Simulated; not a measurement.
# The cost of calculations on MgAs

MgAs has 2 atoms, and is taken here as neutral and with spin multiplicity 4, which need not be its ground state. A run at the full CI/cc-pVDZ level (45 basis functions) finished in 2.8 min, on 1 thread of an Arm Neoverse V1. Every run below took under five minutes.

Neighbour distances: Mg–As 2.60 Å. Single points, computed with an electronic-structure code. Settings: cc-pVDZ (45 functions). Each run used 1 thread of an Arm Neoverse V1.

| Method | Energy (hartree) | Correlation energy (hartree) | Wall time | Notes |
| --- | --- | --- | --- | --- |
| PBE | −2435.41404 | – | 2.6 s | unrestricted |
| revPBE | −2435.65531 | – | 2.5 s | unrestricted |
| r²SCAN | −2435.83813 | – | 3.3 s | unrestricted |
| HF | −2433.78064 | – | 1.1 s | unrestricted |
| B3LYP | −2435.93565 | – | 2.0 s | unrestricted |
| PBE0 | −2435.50034 | – | 2.1 s | unrestricted |
| ωB97M-V | −2435.73864 | – | 8.0 s | unrestricted |
| B2PLYP | −2435.34148 | – | 2.8 s | 19 frozen orbitals; unrestricted |
| RPA@PBE | −2433.93995 | −0.17818 | 3.5 s | 19 frozen orbitals; unrestricted |
| SC-NEVPT2(7,6) | −2433.85878 | – | 2.0 s | frozen core; restricted open-shell; density fitting; also forces |
| CCSD(T) | −2433.88457 | −0.10393 | 2.1 s | 19 frozen orbitals; unrestricted |
| CCSDT(Q) | −2433.88554 | −0.10490 | 5.5 s | 19 frozen orbitals; unrestricted |
| full CI | −2433.88520 | – | 2.8 min | 19 frozen orbitals; restricted open-shell |

No ratio to PBE is drawn for the higher levels, because of different settings or searches for a lower state. CCSDT(Q) lies 0.97 millihartree below CCSD(T).

Another geometry was used too. Neighbour distances: Mg–As 2.64 Å. The geometry need not be a minimum. Single points, computed with an electronic-structure code. Settings: unrestricted. Each run used 1 thread of an Intel Xeon at 2.5 GHz.

| Method | Basis | Energy (hartree) | Correlation energy (hartree) | Wall time | Notes |
| --- | --- | --- | --- | --- | --- |
| PBE | cc-pVTZ (77 functions) | −2435.49062 | – | 7.5 s |  |
| MP2 | def2-SVP (50 functions) | −2433.70553 | −0.24693 | 2.7 s | no frozen orbitals |

No ratio is drawn from the two times, since the runs differ in settings.

The full CI/cc-pVDZ run was launched with `dft run in.yaml --threads 1 --pin off --events-out ev --progress --plain --max-ram 2393MiB`.

Times are wall-clock times, each measured once on a host shared with other jobs, which makes it rough. The times of the program are those of a development build of December 2026. Unless noted, its times include a search for a lower state from other starts. The results hold for the settings shown, and need not be converged.
